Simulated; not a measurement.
# What PBE and CCSD(T) cost for BH2Cl2F

BH2Cl2F has 6 atoms, and is taken here as neutral and with spin multiplicity 1. A run at the CCSD(T)/def2-TZVPP level (174 basis functions) took 34 s, on 2 threads of an Arm Neoverse V2. Every run below took under a minute.

Neighbour distances: B–Cl 1.74 Å, F–H 0.92 Å, B–H 1.19 Å. No bond of normal length joins BHCl2 and HF, which come within 2.79 Å. The geometry need not be a minimum. Single points, computed with an electronic-structure code. Each one ran with 2 threads of an Arm Neoverse V2.

| Method | Basis | Energy (hartree) | Correlation energy (hartree) | HOMO–LUMO gap (eV) | Wall time | Notes |
| --- | --- | --- | --- | --- | --- | --- |
| LDA | def2-TZVPP (174 functions) | −1042.53870 | – | – | 0.80 s |  |
| PBE-D4 | def2-TZVPP (174 functions) | −1045.93887 | – | – | 1.2 s |  |
| B97M-V | def2-TZVPP (174 functions) | −1046.18566 | – | – | 7.0 s |  |
| r²SCAN-D4 | def2-TZVPP (174 functions) | −1046.33126 | – | – | 2.9 s |  |
| HF | STO-3G (30 functions) | −1032.75708 | – | – | 0.10 s |  |
| B3LYP-D4 | def2-TZVPP (174 functions) | −1046.49335 | – | – | 2.0 s |  |
| PBE0-D4 | def2-TZVPP (174 functions) | −1046.01902 | – | 7.66 | 1.9 s |  |
| ωB97M-V | def2-TZVPP (174 functions) | −1046.36516 | – | – | 7.0 s |  |
| B2PLYP | def2-TZVPP (174 functions) | −1046.11333 | – | – | 3.1 s | 12 frozen orbitals |
| MP2 | def2-QZVPP (314 functions) | −1045.29353 | −0.82155 | – | 8.5 s | 12 frozen orbitals |
| RPA@PBE | def2-TZVPP (174 functions) | −1045.60137 | −1.20447 | – | 3.0 s | 12 frozen orbitals |
| CCSD(T) | def2-TZVPP (174 functions) | −1045.25997 | −0.81891 | – | 34 s | 12 frozen orbitals |

On like hardware and at like settings, B2PLYP/def2-TZVPP took about 2.5 times as long as PBE-D4/def2-TZVPP, RPA@PBE/def2-TZVPP about 2.4 times and CCSD(T)/def2-TZVPP about 27 times. No ratio to PBE-D4/def2-TZVPP is drawn for MP2/def2-QZVPP, since the runs differ in settings.

The CCSD(T)/def2-TZVPP run was launched with `dft run in.yaml --threads 2 --pin off --events-out ev --progress --plain --max-ram 4352MiB`.

Times are wall-clock times, each measured once on a host shared with other jobs, which makes it rough. The program was a development build of December 2026, and later builds may differ in speed. Unless noted, its times include a search for a lower state from other starts. Results belong to these settings; their convergence is not shown here.
